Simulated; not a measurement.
# How long does CCSD(T) take for CH9AlBNSi?

CH9AlBNSi (SMILES BC[SiH2][NH][AlH2]) has 14 atoms, and is taken here as neutral and with spin multiplicity 1. A run at the CCSD(T)/def2-TZVPP level (303 basis functions) finished in 13 min, on 4 threads of an Arm Neoverse V1.

Neighbour distances include: Si–N 1.73 Å, Si–C 1.90 Å, Al–N 1.78 Å, B–C 1.53 Å. Single points, computed with an electronic-structure code. Each one ran with 4 threads of an Arm Neoverse V1.

| Method | Basis | Energy (hartree) | Correlation energy (hartree) | HOMO–LUMO gap (eV) | Dipole (D) | Wall time | Notes |
| --- | --- | --- | --- | --- | --- | --- | --- |
| PBE-D4 | def2-TZVPP (303 functions) | −654.68039 | – | 4.26 | 1.76 | 3.6 s | also forces |
| r²SCAN-D4 | def2-TZVPP (303 functions) | −655.01665 | – | 4.89 | 1.74 | 6.5 s | also forces |
| PBE0-D4 | def2-TZVPP (303 functions) | −654.75802 | – | 6.46 | – | 4.2 s |  |
| ωB97M-V | def2-TZVPP (303 functions) | −655.03655 | – | 10.52 | 1.70 | 16 s | also forces |
| ωB97X-V | def2-TZVPP (303 functions) | −655.02877 | – | 10.90 | – | 11 s |  |
| B2PLYP | def2-TZVPP (303 functions) | −654.79591 | – | – | – | 7.5 s | 13 frozen orbitals |
| MP2 | def2-QZVPP (581 functions) | −653.97483 | −0.74309 | – | – | 31 s | 13 frozen orbitals |
| CCSD(T) | def2-TZVPP (303 functions) | −653.99457 | −0.78558 | – | – | 13 min | 13 frozen orbitals |

On like hardware and at like settings, r²SCAN-D4/def2-TZVPP took about 1.8 times as long as PBE-D4/def2-TZVPP, and ωB97M-V/def2-TZVPP about 4.3 times. No ratio to PBE-D4/def2-TZVPP is drawn for the other higher levels, since the runs differ in settings.

The CCSD(T)/def2-TZVPP run was launched with `dft run in.yaml --threads 4 --pin off --events-out ev --progress --plain --max-ram 10444MiB`.

Times are wall-clock times, each measured once on a shared host, where other jobs can slow it. The program was a development build of December 2026, and later builds may differ in speed. Unless noted, its times include a search for a lower state from other starts. The results hold for the settings shown, and need not be converged.
